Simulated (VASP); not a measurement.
# How long does r²SCAN take for Si24H8O?

The system is a slab of composition Si24H8O. A run at the r²SCAN level (33 atoms, 3×3×1 k mesh) finished in 80 min in VASP, with 1 MPI rank on an AMD EPYC (Zen 5).

Cell: 33 atoms, edges of 7.681, 7.681 and 24.055 Å, angles of 90°, 90° and 60°. Single point with forces and stress, run with VASP 6.6.1. Settings: plane waves to 520 eV with PAW (H, O, Si); a 4×4×1 k mesh; no spin polarisation. PBE took 63 min with 1 MPI rank on an Intel Xeon Platinum 8488C (Sapphire Rapids). Result: gap 1.09 eV, largest force 0.229 eV/Å.

Another structure of this composition: 33 atoms, edges of 7.681, 7.681 and 25.055 Å, angles of 90°, 90° and 60°. Single point with forces and stress, computed with VASP 6.6.1. Settings: plane waves to 580 eV with PAW (H, O, Si); a 3×3×1 k mesh; no spin polarisation. r²SCAN took 80 min with 1 MPI rank on an AMD EPYC (Zen 5). Result: gap 1.31 eV, largest force 0.254 eV/Å.

The time of r²SCAN includes a first step with PBE, which took 25 min.

Each step of the r²SCAN run was launched with `mpirun -np 1 vasp_std > vasp.out`.

Times are wall-clock times, each measured once on a shared host, where other jobs can slow it. Gaps lie between the cell's highest filled and lowest empty level on the k mesh. The results hold for the settings shown, and need not be converged.
